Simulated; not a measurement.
# Timings for C2H13NO4SiTi: PBE, CCSD(T) and more

C2H13NO4SiTi has 22 atoms, and is taken here as neutral and with spin multiplicity 1. A run at the CCSD(T)/def2-TZVPP level (505 basis functions) took 80 s, on one NVIDIA H100 GPU and 4 threads of an AMD EPYC 7R13 (Zen 3).

Neighbour distances include: Ti–O 1.78 to 2.26 Å, Si–O 1.69 Å, Si–N 1.70 Å, C–N 1.44 Å. The geometry need not be a minimum. Single points, computed with an electronic-structure code.

| Method | Basis | Energy (hartree) | Correlation energy (hartree) | HOMO–LUMO gap (eV) | Wall time | Hardware | Notes |
| --- | --- | --- | --- | --- | --- | --- | --- |
| BLYP-D4 | def2-TZVPP (505 functions) | −1579.03260 | – | – | 5.5 s | 1 × NVIDIA H100 + 4 threads, AMD EPYC 7R13 (Zen 3) |  |
| PBE-D4 | def2-TZVPP (505 functions) | −1578.22740 | – | – | 4.9 s | 1 × NVIDIA H100 + 4 threads, AMD EPYC 7R13 (Zen 3) |  |
| B97M-V | def2-TZVPP (505 functions) | −1578.69287 | – | – | 5.5 s | 1 × NVIDIA H100 + 4 threads, AMD EPYC 7R13 (Zen 3) |  |
| r²SCAN-D4 | def2-TZVPP (505 functions) | −1578.80702 | – | – | 4.7 s | 1 × NVIDIA H100 + 4 threads, AMD EPYC 7R13 (Zen 3) |  |
| HF | STO-3G (75 functions) | −1557.19760 | – | – | 0.75 s | 4 threads, AMD EPYC 7R13 (Zen 3) |  |
| B3LYP-D4 | def2-TZVPP (505 functions) | −1579.15672 | – | – | 4.7 s | 1 × NVIDIA H100 + 4 threads, AMD EPYC 7R13 (Zen 3) |  |
| PBE0-D4 | def2-TZVPP (505 functions) | −1578.27198 | – | 5.76 | 4.7 s | 1 × NVIDIA H100 + 4 threads, AMD EPYC 7R13 (Zen 3) |  |
| ωB97M-V | def2-TZVPP (505 functions) | −1578.82223 | – | – | 7.5 s | 1 × NVIDIA H100 + 4 threads, AMD EPYC 7R13 (Zen 3) |  |
| PBE-QIDH | def2-TZVPP (505 functions) | −1578.00358 | – | – | 9.5 s | 1 × NVIDIA H100 + 4 threads, AMD EPYC 7R13 (Zen 3) | 17 frozen orbitals |
| MP2 | def2-QZVPP (952 functions) | −1577.27756 | −2.27783 | – | 14 s | 1 × NVIDIA H100 + 4 threads, AMD EPYC 7R13 (Zen 3) | 17 frozen orbitals |
| RPA@PBE | def2-TZVPP (505 functions) | −1578.15020 | −3.36583 | – | 16 s | 1 × NVIDIA H100 + 4 threads, AMD EPYC 7R13 (Zen 3) | 17 frozen orbitals |
| CCSD(T) | def2-TZVPP (505 functions) | −1577.21484 | −2.26057 | – | 80 s | 1 × NVIDIA H100 + 4 threads, AMD EPYC 7R13 (Zen 3) | 17 frozen orbitals |

No ratio to PBE-D4/def2-TZVPP is drawn for the higher levels, because of different settings or a GPU on a shared host.

The CCSD(T)/def2-TZVPP run was launched with `dft run in.yaml --threads 4 --pin off --events-out ev --progress --plain --max-ram 66560MiB --backend cuda --devices 0, --max-vram 37GiB`.

Times are wall-clock times, each measured once on a host shared with other jobs, which makes it rough. Other jobs may have used the GPU too. The program was a development build of December 2026, and later builds may differ in speed. Unless noted, its times include a search for a lower state from other starts. The results hold for the settings shown, and need not be converged.
